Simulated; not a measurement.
# What r²SCAN and CCSD(T) cost for AlSiN2

AlSiN2 (SMILES [N]1=[Si]2[N-][Al]12) has 4 atoms, and is taken here with a charge of −1 and with spin multiplicity 1. A run at the CCSD(T)/def2-SVPD level (88 basis functions) needed 8.4 s, on 1 thread of an Arm Neoverse V1. Every run below took under ten seconds.

Neighbour distances: Al–Si 2.26 Å, Si–N 1.72 Å, Al–N 1.88 Å. Single points, run with an electronic-structure code. Each run used 1 thread of an Arm Neoverse V1.

| Method | Basis | Energy (hartree) | Correlation energy (hartree) | HOMO–LUMO gap (eV) | Wall time | Notes |
| --- | --- | --- | --- | --- | --- | --- |
| PBE0 | def2-TZVPD (160 functions) | −641.12832 | – | 2.79 | 6.0 s | also forces |
| MP2 | def2-TZVPPD (170 functions) | −640.38553 | −0.64466 | – | 7.8 s | 12 frozen orbitals |
| CCSD(T) | def2-SVPD (88 functions) | −640.00114 | −0.58166 | – | 8.4 s | 12 frozen orbitals |

No ratio to PBE0/def2-TZVPD is drawn for MP2/def2-TZVPPD or CCSD(T)/def2-SVPD, since the runs differ in settings.

Another geometry was used too. Neighbour distances: Al–Si 2.36 Å, Si–N 1.69 Å, Al–N 1.89 Å. Single point, computed with an electronic-structure code. Settings: def2-SVPD (88 functions); no search from other starts. r²SCAN-D4 took 2.3 s on 1 thread of an Arm Neoverse V1. Result: energy −641.06836 hartree.

The CCSD(T)/def2-SVPD run was launched with `dft run input.yaml --threads 1 --pin off --max-ram 2610MiB --events-out events.jsonl --progress --plain --runs-dir runs`.

Times are wall-clock times, each measured once on a shared host, where other jobs can slow it. The program was a development build of December 2026, and later builds may differ in speed. Unless noted, its times include a search for a lower state from other starts. The results hold for the settings shown, and need not be converged.
